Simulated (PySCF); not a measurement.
# Timings for C5H8OP2S: ωB97X-D and PBE0

C5H8OP2S (SMILES CP(=O)(P)c1cccs1) has 17 atoms, and is taken here as neutral and with spin multiplicity 1. An NMR calculation at the PBE0/pcSseg-1 level (214 basis functions) finished in 40 s in PySCF, on 1 thread of an Arm Neoverse V1.

Neighbour distances include: P–P 2.22 Å, P–O 1.50 Å, C–S 1.72 to 1.73 Å, C–P 1.80 to 1.81 Å. NMR calculations, computed with PySCF 2.14.0 (with in-house routines). Settings: pcSseg-1 (214 functions); density fitting. Hardware for each run: 1 thread of an Arm Neoverse V1.
- PBE0 (continuum solvent, cyclohexane): 40 s; mean C shielding 66.1 ppm, mean H shielding 26.96 ppm, HOMO–LUMO gap 5.79 eV
- ωB97X-D: 50 s; mean C shielding 64.9 ppm, mean H shielding 27.20 ppm, HOMO–LUMO gap 9.22 eV

No ratio is drawn from the two times, since the runs differ in settings.

Times are wall-clock times, each measured once on a shared host, where other jobs can slow it. The results hold for the settings shown, and need not be converged.
